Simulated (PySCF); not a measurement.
# How long does PBE0 take for C5H15P2?

C5H15P2 (SMILES CC[P+](C)(C)CP) has 22 atoms, and is taken here with a charge of +1 and with spin multiplicity 1. An NMR calculation at the PBE0/pcSseg-1 level (208 basis functions) finished in 28 s in PySCF, on 1 thread of an Arm Neoverse V2. Every run below took under a minute.

Neighbour distances: C–P 1.80 to 1.89 Å, C–C 1.52 Å, P–H 1.42 to 1.43 Å, C–H 1.10 Å. NMR calculations, run with PySCF 2.14.0 (with in-house routines). Settings: pcSseg-1 (208 functions); density fitting. Hardware for each run: 1 thread of an Arm Neoverse V2.
- PBE0 (continuum solvent, dimethylsulfoxide): 28 s; mean C shielding 174.8 ppm, mean H shielding 29.27 ppm, HOMO–LUMO gap 7.96 eV
- ωB97X-D: 36 s; mean C shielding 175.0 ppm, mean H shielding 29.44 ppm, HOMO–LUMO gap 11.38 eV

No cost ratio is given, since the runs differ in settings.

Each time is the wall time of a single run on a shared host, where other jobs can slow it. Results belong to these settings; their convergence is not shown here.
